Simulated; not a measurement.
# What PBE and CCSD(T) cost for CdO2

CdO2 has 3 atoms, and is taken here as neutral and with spin multiplicity 5, which need not be its ground state. A run at the CCSD(T)/def2-TZVPP level (118 basis functions) took 20 s, on 4 threads of an Arm Neoverse V1, building on an earlier run. Every run below took under a minute.

Neighbour distances: O–O 1.21 Å. No bond of normal length joins Cd and O2, which come within 2.92 Å. Single points, run with an electronic-structure code. Settings: unrestricted; no search from other starts. Each one ran with 4 threads of an Arm Neoverse V1.

| Method | Basis | Energy (hartree) | Correlation energy (hartree) | Wall time | Notes |
| --- | --- | --- | --- | --- | --- |
| BLYP-D4 | def2-TZVP (102 functions) | −317.98547 | – | 1.8 s | core potential; started from an earlier run |
| PBE-D4 | def2-TZVP (102 functions) | −317.89027 | – | 1.8 s | core potential; started from an earlier run |
| r²SCAN-D4 | def2-TZVP (102 functions) | −318.02272 | – | 4.5 s | core potential; started from an earlier run |
| HF | STO-3G (37 functions) | −5559.03562 | – | 0.40 s |  |
| CAM-B3LYP-D4 | def2-TZVP (102 functions) | −317.95322 | – | 2.4 s | core potential; started from an earlier run |
| HSE06-D4 | def2-TZVP (102 functions) | −317.86572 | – | 2.5 s | core potential; started from an earlier run |
| ωB97M-V | def2-TZVP (102 functions) | −317.92557 | – | 9.5 s | core potential; started from an earlier run |
| MP2 | def2-TZVP (102 functions) | −317.36072 | −0.89065 | 0.90 s | 2 frozen orbitals; core potential; started from an earlier run |
| RPA@PBE | def2-TZVP (102 functions) | −317.69640 | −1.26746 | 2.0 s | 2 frozen orbitals; core potential; started from an earlier run |
| CCSD(T) | def2-TZVPP (118 functions) | −317.57447 | −1.10433 | 20 s | 2 frozen orbitals; core potential; started from an earlier run |

No ratio to PBE-D4/def2-TZVP is drawn for the higher levels, because of different settings or a start from an earlier run.

The CCSD(T)/def2-TZVPP run was launched with `dft run in.yaml --threads 4 --pin off --events-out ev --progress --plain --max-ram 3916MiB`.

Times are wall-clock times, each measured once on a host shared with other jobs, which makes it rough. The times of the program are those of a development build of December 2026. Results belong to these settings; their convergence is not shown here.
